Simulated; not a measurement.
# The cost of calculations on Mo2Se4

The system is a sheet of composition Mo2Se4. A run at the HSE06 level (6 atoms, 6×6×1 k mesh) finished in 56 s, on 4 threads of an Intel Xeon Platinum 8488C (Sapphire Rapids). Every run below took under five minutes.

Cell: 6 atoms, edges of 3.290, 3.290 and 25.800 Å, angles of 90°, 90° and 120°. Single points, run with an electronic-structure code. Settings: no spin polarisation. Hardware for each run: 4 threads of an Intel Xeon Platinum 8488C (Sapphire Rapids).

| Method | Basis | k mesh | Gap (eV) | Wall time | Notes |
| --- | --- | --- | --- | --- | --- |
| PBE | PAW, 420 eV | 12×12×1 | 1.10 | 7.2 s |  |
| r²SCAN | PAW, 500 eV | 12×12×1 | 1.24 | 15 s | also fields on a grid |
| HSE06 | PAW, 420 eV | 6×6×1 | 1.64 | 56 s |  |

No ratio to PBE is drawn for r²SCAN or HSE06, since the runs differ in settings.

Another structure of this composition, at the start: 6 atoms, edges of 3.290, 3.290 and 24.800 Å, angles of 90°, 90° and 120°. Relaxations of the atoms and part of the cell, computed with an electronic-structure code. Settings: a 12×12×1 k mesh; no spin polarisation. Each one ran with 4 threads of an Arm Neoverse V1.

| Method | Basis | Gap (eV) | Wall time |
| --- | --- | --- | --- |
| PBE-D3(BJ) | PAW, 420 eV | 1.13 | 44 s |
| r²SCAN+rVV10 | PAW, 500 eV | 1.31 | 2.6 min |

No cost ratio is given, since the runs differ in settings.

The HSE06 run was launched with `dft run input.yaml --threads 4 --pin off --max-ram 11264MiB --backend cpu --events-out ev --progress --plain --runs-dir out`.

Each time is the wall time of a single run on a host shared with other jobs, which makes it rough. The times of the program are those of a development build of December 2026. Gaps are read on the k mesh, which can miss the band edges. The results hold for the settings shown, and need not be converged.
